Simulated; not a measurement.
# Timings for AlPH4OClF: BLYP and r²SCAN

AlPH4OClF has 9 atoms, and is taken here as neutral and with spin multiplicity 1. A geometry optimisation at the r²SCAN/def2-SVP level (102 basis functions) finished in 22 s, on 4 threads of an Arm Neoverse V2. Every run below took under a minute.

Neighbour distances at the start include: Al–Cl 2.08 Å, Al–F 1.65 Å, Al–O 1.74 Å, P–H 1.43 Å. No bond of normal length joins AlHOClF and PH3, which come within 2.22 Å. Geometry optimisation, run with an electronic-structure code. Settings: def2-SVP (102 functions). r²SCAN took 22 s on 4 threads of an Arm Neoverse V2. Result: energy −1221.01917 hartree, dipole 2.11 D.

Neighbour distances at the start include: Al–Cl 2.10 Å, Al–F 1.69 Å, Al–O 1.70 Å, P–H 1.43 to 1.44 Å. No bond of normal length joins AlHOClF and PH3, which come within 2.13 Å. Geometry optimisation, computed with an electronic-structure code. Settings: def2-SVP (102 functions). BLYP took 52 s on 2 threads of an Arm Neoverse V2. Result: energy −1221.15112 hartree, dipole 4.83 D.

The r²SCAN run was launched with `dft run input.yaml --threads 4 --pin off --max-ram 5120MiB --backend cpu --events-out ev --progress --plain --runs-dir out`.

Times are wall-clock times, each measured once on a host shared with other jobs, which makes it rough. The program was a development build of December 2026, and later builds may differ in speed. Unless noted, its times include a search for a lower state from other starts. Results belong to these settings; their convergence is not shown here.
